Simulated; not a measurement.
# Timings for C2H7InO: LDA and r²SCAN

C2H7InO (SMILES C1[CH2][InH2-][OH+]1) has 11 atoms, and is taken here as neutral and with spin multiplicity 3, which need not be its ground state. A run at the r²SCAN-D4/def2-SVP level (103 basis functions) finished in 6.3 s, on 2 threads of an Arm Neoverse V1. Every run below took under ten seconds.

Neighbour distances include: In–O 2.53 Å, In–C 2.24 Å, C–O 1.43 Å, C–C 1.52 Å. Single point, computed with an electronic-structure code. Settings: def2-SVP (103 functions); unrestricted; no search from other starts; core potential. r²SCAN-D4 took 6.3 s on 2 threads of an Arm Neoverse V1. Result: energy −345.43174 hartree.

Another geometry was used too. Neighbour distances include: In–O 2.48 Å, In–C 2.20 Å, C–O 1.46 Å, C–C 1.51 Å. Single point, run with an electronic-structure code. Settings: def2-mTZVP (119 functions); unrestricted; no search from other starts; core potential. LDA took 1.0 s on 4 threads of an Arm Neoverse V2. Result: energy −344.00061 hartree.

The r²SCAN-D4/def2-SVP run was launched with `dft run input.yaml --threads 2 --pin off --max-ram 4350MiB --events-out events.jsonl --progress --plain --runs-dir runs`.

Times are wall-clock times, each measured once on a host shared with other jobs, which makes it rough. The program was a development build of December 2026, and later builds may differ in speed. The results hold for the settings shown, and need not be converged.
